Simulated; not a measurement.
# BGeSiH7S: results and run times by method

BGeSiH7S (SMILES [BH2][GeH2][SiH2]S) has 11 atoms, and is taken here as neutral and with spin multiplicity 1. A run at the CCSD(T)/def2-SVP level (117 basis functions) finished in 31 s, on 2 threads of an AMD EPYC (Zen 3). Every run below took under a minute.

Neighbour distances include: Ge–Si 2.42 Å, B–Ge 2.06 Å, Si–S 2.18 Å, Ge–H 1.55 Å. Single points, run with an electronic-structure code. Each run used 2 threads of an AMD EPYC (Zen 3).
- MP2 (def2-TZVPP, 261 functions; 20 frozen orbitals): 22 s; energy −2791.28505 hartree, correlation energy −0.66544 hartree
- CCSD(T) (def2-SVP, 117 functions; 20 frozen orbitals): 31 s; energy −2790.70875 hartree, correlation energy −0.62374 hartree

No cost ratio is given, since the runs differ in settings.

Another geometry was used too. Neighbour distances include: Ge–Si 2.35 Å, B–Ge 1.99 Å, Si–S 2.15 Å, Ge–H 1.51 Å. Single point, run with an electronic-structure code. Settings: def2-SVP (117 functions); no search from other starts. r²SCAN-D4 took 4.8 s on 2 threads of an AMD EPYC (Zen 3). Result: energy −2793.15030 hartree, HOMO–LUMO gap 3.00 eV.

The CCSD(T)/def2-SVP run was launched with `dft run input.yaml --threads 2 --pin off --max-ram 5220MiB --events-out events.jsonl --progress --plain --runs-dir runs`.

Each time is the wall time of a single run on a host shared with other jobs, which makes it rough. The program was a development build of December 2026, and later builds may differ in speed. Unless noted, its times include a search for a lower state from other starts. The results hold for the settings shown, and need not be converged.
